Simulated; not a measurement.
# The cost of calculations on C5H3ClOSe

C5H3ClOSe (SMILES O=c1cc[se]cc1Cl) has 11 atoms, and is taken here as neutral and with spin multiplicity 1. A run at the CCSD(T)/def2-SVP level (149 basis functions) took 50 s, on 4 threads of an Arm Neoverse V1.

Neighbour distances include: C–Se 1.87 Å, C–Cl 1.74 Å, C–O 1.22 Å, C–C 1.35 to 1.49 Å. Single points, computed with an electronic-structure code. Each one ran with 4 threads of an Arm Neoverse V1.
- MP2 (def2-TZVPP, 318 functions; 20 frozen orbitals): 14 s; energy −3126.82455 hartree, correlation energy −1.46534 hartree
- CCSD(T) (def2-SVP, 149 functions; 20 frozen orbitals): 50 s; energy −3125.86873 hartree, correlation energy −1.27297 hartree

No cost ratio is given, since the runs differ in settings.

Another geometry was used too. Neighbour distances include: C–Se 1.85 to 1.86 Å, C–Cl 1.73 Å, C–O 1.22 Å, C–C 1.34 to 1.47 Å. Single point, computed with an electronic-structure code. Settings: def2-SVP (149 functions); no search from other starts. r²SCAN-D4 took 2.1 s on 4 threads of an Arm Neoverse V1. Result: energy −3128.46924 hartree.

The CCSD(T)/def2-SVP run was launched with `dft run input.yaml --threads 4 --pin off --max-ram 7830MiB --events-out events.jsonl --progress --plain --runs-dir runs`.

Times are wall-clock times, each measured once on a host shared with other jobs, which makes it rough. The program was a development build of December 2026, and later builds may differ in speed. Unless noted, its times include a search for a lower state from other starts. The results hold for the settings shown, and need not be converged.
